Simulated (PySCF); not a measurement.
# How long does CAM-B3LYP take for C5H4F2?

C5H4F2 (SMILES C=C1C=C1C(F)F) has 11 atoms, and is taken here as neutral and with spin multiplicity 1. An NMR calculation at the CAM-B3LYP/pcSseg-1 level (139 basis functions) needed 25 s in PySCF, on 1 thread of an Arm Neoverse N1. Every run below took under a minute.

Neighbour distances: C–F 1.35 Å, C–C 1.32 to 1.48 Å, C–H 1.09 to 1.11 Å. NMR calculations, run with PySCF 2.14.0 (with in-house routines). Settings: pcSseg-1 (139 functions); density fitting. Hardware for each run: 1 thread of an Arm Neoverse N1.
- BP86: 25 s; mean C shielding 61.8 ppm, mean H shielding 25.56 ppm, HOMO–LUMO gap 3.16 eV
- KT2: 26 s; mean C shielding 71.8 ppm, mean H shielding 25.56 ppm, HOMO–LUMO gap 3.16 eV
- CAM-B3LYP: 25 s; mean C shielding 62.6 ppm, mean H shielding 25.67 ppm, HOMO–LUMO gap 7.75 eV
- LC-ωPBE: 31 s; mean C shielding 67.3 ppm, mean H shielding 25.61 ppm, HOMO–LUMO gap 10.31 eV
- ωB97X-D: 24 s; mean C shielding 66.1 ppm, mean H shielding 25.71 ppm, HOMO–LUMO gap 8.94 eV

On like hardware and at like settings, ωB97X-D took about as long as BP86.

Times are wall-clock times, each measured once on a shared host, where other jobs can slow it. The results hold for the settings shown, and need not be converged.
